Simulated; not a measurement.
# C3H10GeOS: results and run times by method

C3H10GeOS (SMILES CO[CH2][GeH2][S]C) has 16 atoms, and is taken here as neutral and with spin multiplicity 1. A run at the r²SCAN-D4/def2-SVP level (156 basis functions) needed 2.3 s, on 4 threads of an Arm Neoverse V1. Every run below took under ten seconds.

Neighbour distances include: Ge–S 2.22 Å, Ge–C 1.99 Å, C–S 1.83 Å, C–O 1.41 Å. Single points, computed with an electronic-structure code. Hardware for each run: 4 threads of an Arm Neoverse V1.

| Method | Basis | Energy (hartree) | Wall time | Notes |
| --- | --- | --- | --- | --- |
| r²SCAN-D4 | def2-SVP (156 functions) | −2670.06922 | 2.3 s | no search from other starts |
| HF | STO-3G (57 functions) | −2636.85594 | 0.26 s |  |

No ratio is drawn from the two times, since the runs differ in settings.

The r²SCAN-D4/def2-SVP run was launched with `dft run input.yaml --threads 4 --pin off --max-ram 7830MiB --events-out events.jsonl --progress --plain --runs-dir runs`.

Each time is the wall time of a single run on a host shared with other jobs, which makes it rough. The program was a development build of December 2026, and later builds may differ in speed. Unless noted, its times include a search for a lower state from other starts. The results hold for the settings shown, and need not be converged.
